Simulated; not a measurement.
# The cost of calculations on C3H2F4

C3H2F4 has 9 atoms, and is taken here with a charge of +1 and with spin multiplicity 2. A run at the CCSD(T)/def2-SVP level (108 basis functions) needed 2.7 min, on 1 thread of an Arm Neoverse V1.

Neighbour distances: C–F 1.26 to 1.32 Å, C–C 1.41 to 1.52 Å, C–H 1.10 Å. Single points, computed with an electronic-structure code. Settings: def2-SVP (108 functions); unrestricted. Each run used 1 thread of an Arm Neoverse V1.

| Method | Energy (hartree) | Correlation energy (hartree) | Wall time | Notes |
| --- | --- | --- | --- | --- |
| PBE | −513.58507 | – | 7.5 s |  |
| SVWN5 | −510.53458 | – | 3.6 s |  |
| r²SCAN | −513.86082 | – | 13 s |  |
| HF | −511.74415 | – | 2.1 s |  |
| B3LYP | −514.08798 | – | 6.6 s |  |
| PBE0-D4 | −513.58748 | – | 6.9 s |  |
| ωB97M-V | −513.95015 | – | 27 s |  |
| B2PLYP | −513.67272 | – | 8.7 s | 7 frozen orbitals |
| MP2 | −512.82141 | −1.07726 | 3.0 s | 7 frozen orbitals |
| CCSD(T) | −512.88129 | −1.13714 | 2.7 min | 7 frozen orbitals |

No ratio to PBE is drawn for the higher levels, because of different settings or searches for a lower state. MP2 gives 95 % of the correlation energy of CCSD(T).

The CCSD(T) run was launched with `dft run input.yaml --threads 1 --pin off --max-ram 3480MiB --events-out events.jsonl --progress --plain --runs-dir runs`.

Times are wall-clock times, each measured once on a host shared with other jobs, which makes it rough. The program was a development build of December 2026, and later builds may differ in speed. Unless noted, its times include a search for a lower state from other starts. The results hold for the settings shown, and need not be converged.
